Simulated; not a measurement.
# The cost of calculations on C6H4O3

C6H4O3 (SMILES O=Cc1ccoc1C=O) has 13 atoms, and is taken here as neutral and with spin multiplicity 1. A run at the CCSD(T)/def2-SVP level (146 basis functions) finished in 2.6 min, on 2 threads of an Arm Neoverse N1. Every run below took under five minutes.

Neighbour distances: C–O 1.21 to 1.36 Å, C–C 1.37 to 1.48 Å, C–H 1.09 to 1.12 Å. Single points, run with an electronic-structure code. Each run used 2 threads of an Arm Neoverse N1.

| Method | Basis | Energy (hartree) | Correlation energy (hartree) | Wall time | Notes |
| --- | --- | --- | --- | --- | --- |
| MP2 | def2-TZVPP (335 functions) | −455.87172 | −1.61529 | 43 s | 9 frozen orbitals |
| CCSD(T) | def2-SVP (146 functions) | −455.12397 | −1.39391 | 2.6 min | 9 frozen orbitals |

No ratio is drawn from the two times, since the runs differ in settings.

Another geometry was used too. Neighbour distances: C–O 1.20 to 1.35 Å, C–C 1.36 to 1.47 Å, C–H 1.07 to 1.11 Å. Single point, computed with an electronic-structure code. Settings: def2-SVP (146 functions); no search from other starts. r²SCAN-D4 took 6.6 s on 2 threads of an Arm Neoverse N1. Result: energy −456.09491 hartree, HOMO–LUMO gap 2.69 eV.

The CCSD(T)/def2-SVP run was launched with `dft run input.yaml --threads 2 --pin off --max-ram 5220MiB --events-out events.jsonl --progress --plain --runs-dir runs`.

Times are wall-clock times, each measured once on a host shared with other jobs, which makes it rough. The program was a development build of December 2026, and later builds may differ in speed. Unless noted, its times include a search for a lower state from other starts. Results belong to these settings; their convergence is not shown here.
